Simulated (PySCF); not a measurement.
# C8H5F3O: results and run times by method

C8H5F3O has 17 atoms, and is taken here with a charge of −1 and with spin multiplicity 2. A run at the B97-2/aug-cc-pVDZ level (321 basis functions) needed 3.3 min in PySCF, on 1 thread of an Arm Neoverse V1. Every run below took under five minutes.

Neighbour distances: C–F 1.34 Å, C–O 1.21 Å, C–C 1.39 to 1.50 Å, C–H 1.09 to 1.12 Å. Single points, computed with PySCF 2.14.0 (with in-house routines). Settings: unrestricted; density fitting. Each one ran with 1 thread of an Arm Neoverse V1.

| Method | Basis | Energy (hartree) | Wall time |
| --- | --- | --- | --- |
| B97-2 | aug-cc-pVDZ (321 functions) | −682.50959 | 3.3 min |
| M06-2X | 6-31G (118 functions) | −682.19212 | 24 s |
| ωB97X-D3(BJ) | ma-def2-SVP (241 functions) | −682.33651 | 56 s |

No ratio to B97-2/aug-cc-pVDZ is drawn for M06-2X/6-31G or ωB97X-D3(BJ)/ma-def2-SVP, since the runs differ in settings. The highest filled level lies above zero in at least one run, where the extra charge is then held only by the finite basis.

Each time is the wall time of a single run on a shared host, where other jobs can slow it. Results belong to these settings; their convergence is not shown here.
